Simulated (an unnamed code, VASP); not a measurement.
# Ag4InCl3: results and run times by method

The system is a periodic cell of composition Ag4InCl3. A run at the r²SCAN level (8 atoms, 6×6×6 k mesh) needed 89 s in the unnamed code, on 1 thread of an Arm Neoverse V2.

Starting cell: 8 atoms, space group P1, edges of 5.679, 6.358 and 7.044 Å, angles of 95.2°, 113.2° and 97.9°, 28.58 Å³ per atom. Relaxation of cell and atoms, computed with VASP 6.6.1. Settings: plane waves to 500 eV with PAW (Ag, Cl, In_d); a 4×4×4 k mesh; no spin polarisation; PBE. Result: relaxed volume 28.56 Å³/atom, gap 1.37 eV.

Another cell: 8 atoms, space group P3m1, edges of 7.271, 7.271 and 6.154 Å, angles of 90°, 90° and 120°, 35.22 Å³ per atom. Single point with forces and stress, computed with the unnamed code. Settings: plane waves to 500 eV with PAW; a 6×6×6 k mesh; no spin polarisation. r²SCAN took 89 s on 1 thread of an Arm Neoverse V2. Result: gap 1.11 eV, pressure −1.0 GPa, largest force 0.207 eV/Å.

The r²SCAN run was launched with `dft run input.yaml --threads 1 --pin off --max-ram 2560MiB --backend cpu --events-out ev --progress --plain --runs-dir out`.

Each time is the wall time of a single run on a host shared with other jobs, which makes it rough. The times of the unnamed code are those of a development build of December 2026. Gaps are read on the k mesh, which can miss the band edges. Results belong to these settings; their convergence is not shown here.
